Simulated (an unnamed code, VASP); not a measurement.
# How long does r²SCAN take for TlInAs2?

The system is a crystal of composition TlInAs2. A relaxation of cell and atoms at the r²SCAN+rVV10 level (8 atoms, 6×6×6 k mesh) finished in 88 s in the unnamed code, on 2 threads of an AMD EPYC 7R13 (Zen 3).

Starting cell: 8 atoms, space group I4_1/amd, edges of 7.031 Å, angles of 132.1°, 132.1° and 70.1°, 23.45 Å³ per atom. Relaxation of cell and atoms, run with the unnamed code. Settings: plane waves to 500 eV with PAW; a 6×6×6 k mesh; no spin polarisation. r²SCAN+rVV10 took 88 s on 2 threads of an AMD EPYC 7R13 (Zen 3). Result: relaxed volume 23.65 Å³/atom, no gap.

Starting cell: 8 atoms, space group I4_1/amd, edges of 7.466 Å, angles of 132.8°, 132.8° and 68.9°, 27.46 Å³ per atom. Relaxation of cell and atoms, run with VASP 6.6.1. Settings: plane waves to 500 eV with PAW (As, In_d, Tl_d); a 6×6×6 k mesh; no spin polarisation; PBEsol. Result: relaxed volume 23.47 Å³/atom, no gap.

The r²SCAN+rVV10 run was launched with `dft run input.yaml --threads 2 --pin off --max-ram 20275MiB --backend cpu --events-out ev --progress --plain --runs-dir out`.

Times are wall-clock times, each measured once on a shared host, where other jobs can slow it. The times of the unnamed code are those of a development build of December 2026. The results hold for the settings shown, and need not be converged.
